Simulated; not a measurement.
# C3H2F2N2 at 3 levels of theory: results, times and hardware

C3H2F2N2 (SMILES Fc1c[nH]nc1F) has 9 atoms, and is taken here as neutral and with spin multiplicity 1. A run at the CCSD(T)/def2-SVP level (108 basis functions) finished in 11 s, on 2 threads of an Intel Xeon 6975P-C (Granite Rapids). Every run below took under a minute.

Neighbour distances include: C–F 1.33 Å, N–N 1.35 Å, C–N 1.33 to 1.37 Å, C–C 1.39 to 1.42 Å. Single points, run with an electronic-structure code. Each one ran with 2 threads of an Intel Xeon 6975P-C (Granite Rapids).
- MP2 (def2-TZVPP, 245 functions; 7 frozen orbitals): 6.9 s; energy −424.01191 hartree, correlation energy −1.36109 hartree
- CCSD(T) (def2-SVP, 108 functions; 7 frozen orbitals): 11 s; energy −423.27830 hartree, correlation energy −1.13369 hartree

No cost ratio is given, since the runs differ in settings.

Another geometry was used too. Neighbour distances include: C–F 1.32 to 1.33 Å, N–N 1.33 Å, C–N 1.32 to 1.35 Å, C–C 1.38 to 1.41 Å. Single point, computed with an electronic-structure code. Settings: def2-SVP (108 functions); no search from other starts. r²SCAN-D4 took 1.4 s on 2 threads of an Intel Xeon 6975P-C (Granite Rapids). Result: energy −424.13647 hartree, HOMO–LUMO gap 5.70 eV.

The CCSD(T)/def2-SVP run was launched with `dft run input.yaml --threads 2 --pin off --max-ram 5220MiB --events-out events.jsonl --progress --plain --runs-dir runs`.

Times are wall-clock times, each measured once on a host shared with other jobs, which makes it rough. The program was a development build of December 2026, and later builds may differ in speed. Unless noted, its times include a search for a lower state from other starts. The results hold for the settings shown, and need not be converged.
